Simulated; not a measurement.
The cost of calculations on B27As26

The system is a supercell of composition B27As26. A run at the HSE06 level (53 atoms, 1×1×1 shifted k mesh) needed 78 s, on one NVIDIA H100 GPU and 2 threads of an AMD EPYC 7R13 (Zen 3), building on an earlier run. Every run below took under five minutes.

Cell: 53 atoms, edges of 10.202 Å, angles of 60°, 14.17 Å³ per atom. Single points with forces, computed with an electronic-structure code. Settings: spin-polarised; total moment held. Each one ran with one NVIDIA H100 GPU and 2 threads of an AMD EPYC 7R13 (Zen 3).

Method  Basis                         k mesh         Gap (eV)  Largest force (eV/Å)  Net moment (μB)  Wall time  Notes
r²SCAN  PAW (an earlier set), 500 eV  2×2×2 shifted  0.14      0.071                 1.00             12 s
HSE06   PAW (an earlier set), 420 eV  1×1×1 shifted  –         0.374                 –                78 s       started from an earlier run; also populations, field gradients and analysis of states

No ratio is drawn from the two times, since the runs differ in settings. At one k point in this cell, the results of HSE06 may be off.

Each time is the wall time of a single run on a shared host, where other jobs can slow it. Other jobs may have used the GPU too. The times of the program are those of a development build of December 2026. With spin, its times can include a search for a lower state. Gaps lie between the cell's highest filled and lowest empty level on the k mesh. The 1×1×1 mesh is coarse, and a denser one would cost more. Results belong to these settings; their convergence is not shown here.
